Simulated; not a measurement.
# Timings for CH7BOSi: BLYP, CCSD(T) and more

CH7BOSi (SMILES CB(O)[SiH3]) has 11 atoms, and is taken here as neutral and with spin multiplicity 1. A run at the CCSD(T)/def2-TZVPP level (233 basis functions) took 4.9 min, on 2 threads of an Intel Xeon Platinum 8259CL (Cascade Lake). Every run below took under ten minutes.

Neighbour distances include: B–Si 2.04 Å, B–O 1.36 Å, B–C 1.56 Å, Si–H 1.49 Å. Single points, computed with an electronic-structure code. Hardware for each run: 2 threads of an Intel Xeon Platinum 8259CL (Cascade Lake).

| Method | Basis | Energy (hartree) | Correlation energy (hartree) | HOMO–LUMO gap (eV) | Dipole (D) | Wall time | Notes |
| --- | --- | --- | --- | --- | --- | --- | --- |
| BLYP-D4 | def2-TZVPP (233 functions) | −431.94791 | – | 4.81 | – | 3.1 s |  |
| revPBE-D4 | def2-TZVPP (233 functions) | −431.90757 | – | 4.79 | – | 2.8 s |  |
| B97M-V | def2-TZVPP (233 functions) | −431.91005 | – | 5.30 | – | 11 s |  |
| r²SCAN-D4 | def2-TZVPP (233 functions) | −431.88543 | – | 5.26 | 0.51 | 6.0 s | also forces |
| HSE06-D4 | def2-TZVPP (233 functions) | −431.69115 | – | 6.16 | – | 5.5 s |  |
| LC-ωPBE | def2-TZVPP (233 functions) | −431.81511 | – | 11.93 | – | 3.8 s |  |
| PBE0-D4 | def2-TZVPP (233 functions) | −431.70647 | – | 6.95 | – | 3.8 s |  |
| PBE-QIDH | def2-TZVPP (233 functions) | −431.59581 | – | – | – | 8.0 s | 8 frozen orbitals |
| MP2 | def2-QZVPP (451 functions) | −431.24660 | −0.69378 | – | – | 36 s | 8 frozen orbitals |
| RPA@PBE | def2-TZVPP (233 functions) | −431.60823 | −1.11941 | – | – | 7.0 s | 8 frozen orbitals |
| CCSD(T) | def2-TZVPP (233 functions) | −431.25731 | −0.72019 | – | – | 4.9 min | 8 frozen orbitals |

With matching settings and hardware, PBE-QIDH/def2-TZVPP took about 2.6 times as long as BLYP-D4/def2-TZVPP, RPA@PBE/def2-TZVPP about 2.3 times and CCSD(T)/def2-TZVPP about 96 times. No ratio to BLYP-D4/def2-TZVPP is drawn for r²SCAN-D4/def2-TZVPP or MP2/def2-QZVPP, since the runs differ in settings.

The CCSD(T)/def2-TZVPP run was launched with `dft run in.yaml --threads 2 --pin off --events-out ev --progress --plain --max-ram 4352MiB`.

Times are wall-clock times, each measured once on a host shared with other jobs, which makes it rough. The program was a development build of December 2026, and later builds may differ in speed. Unless noted, its times include a search for a lower state from other starts. Results belong to these settings; their convergence is not shown here.
